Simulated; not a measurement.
# The cost of calculations on C2H4N2Te

C2H4N2Te has 9 atoms, and is taken here with a charge of −1 and with spin multiplicity 2. A run at the B97/ANO-RCC-VTZP level (244 basis functions) took 45 s, on 4 threads of an Arm Neoverse V2.

Neighbour distances include: C–Te 2.12 Å, C–N 1.26 to 1.39 Å, Te–H 1.66 Å, N–H 1.02 Å. Single points with forces, run with an electronic-structure code. Settings: unrestricted. Hardware for each run: 4 threads of an Arm Neoverse V2.

| Method | Basis | Energy (hartree) | Wall time |
| --- | --- | --- | --- |
| revPBE-D4 | ANO-RCC-VTZP (244 functions) | −6981.81935 | 18 s |
| B97 | ANO-RCC-VTZP (244 functions) | −6981.79012 | 45 s |
| ωB97X-V | x2c-TZVPPall (240 functions) | −6981.58400 | 26 s |

No ratio to revPBE-D4/ANO-RCC-VTZP is drawn for B97/ANO-RCC-VTZP or ωB97X-V/x2c-TZVPPall, because of different settings or searches for a lower state.

The B97/ANO-RCC-VTZP run was launched with `dft run in.yaml --threads 4 --pin off --events-out ev --progress --plain --max-ram 10444MiB`.

Times are wall-clock times, each measured once on a shared host, where other jobs can slow it. The program was a development build of December 2026, and later builds may differ in speed. Unless noted, its times include a search for a lower state from other starts. The results hold for the settings shown, and need not be converged.
